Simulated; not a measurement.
# AuHO2: results and run times by method

The system is a crystal of composition AuHO2. A run at the HSE06 level (4 atoms, 6×6×4 k mesh) took 71 s, on 2 threads of an Arm Neoverse V2. Every run below took under five minutes.

Cell: 4 atoms, space group C2/m, edges of 3.591, 3.591 and 4.462 Å, angles of 80.7°, 80.7° and 50.4°, 10.91 Å³ per atom. Single points with forces and stress, run with an electronic-structure code. Settings: no spin polarisation.

| Method | Basis | k mesh | Gap (eV) | Pressure (GPa) | Largest force (eV/Å) | Wall time | Hardware | Notes |
| --- | --- | --- | --- | --- | --- | --- | --- | --- |
| PBE | PAW, 420 eV | 6×6×4 | 1.18 | 6.7 | 0.189 | 1.3 s | 4 threads, Arm Neoverse N1 |  |
| r²SCAN | PAW, 500 eV | 10×10×6 | 1.46 | 1.5 | 0.033 | 10 s | 2 threads, Arm Neoverse V2 | also bands on a path and fields on a grid |
| HSE06 | PAW, 420 eV | 6×6×4 | 2.79 | −0.9 | 0.449 | 71 s | 2 threads, Arm Neoverse V2 | also bands on a path |
| PBE0 | PAW, 420 eV | 6×6×4 | 3.56 | −1.0 | 0.450 | 68 s | 2 threads, Arm Neoverse V2 | also bands on a path |

No ratio to PBE is drawn for r²SCAN, HSE06 or PBE0, since the runs differ in hardware and settings. The gap is 1.61 eV wider with HSE06 than with PBE.

Starting cell: 4 atoms, space group C2/m, edges of 4.251, 4.251 and 4.521 Å, angles of 97°, 97° and 42.6°, 13.69 Å³ per atom. Relaxations at fixed volume, computed with an electronic-structure code. Settings: an 8×8×6 k mesh; no spin polarisation. Each run used 4 threads of an Arm Neoverse V1.

| Method | Basis | Gap (eV) | Wall time |
| --- | --- | --- | --- |
| BLYP | PAW, 420 eV | 1.27 | 7.6 s |
| r²SCAN-D4 | PAW, 500 eV | 1.72 | 20 s |

No ratio is drawn from the two times, since the runs differ in settings.

The HSE06 run was launched with `dft run input.yaml --threads 2 --pin off --max-ram 2211MiB --backend cpu --events-out ev --progress --plain --runs-dir out`.

Each time is the wall time of a single run on a shared host, where other jobs can slow it. The program was a development build of December 2026, and later builds may differ in speed. Gaps are read on the k mesh, which can miss the band edges. The results hold for the settings shown, and need not be converged.
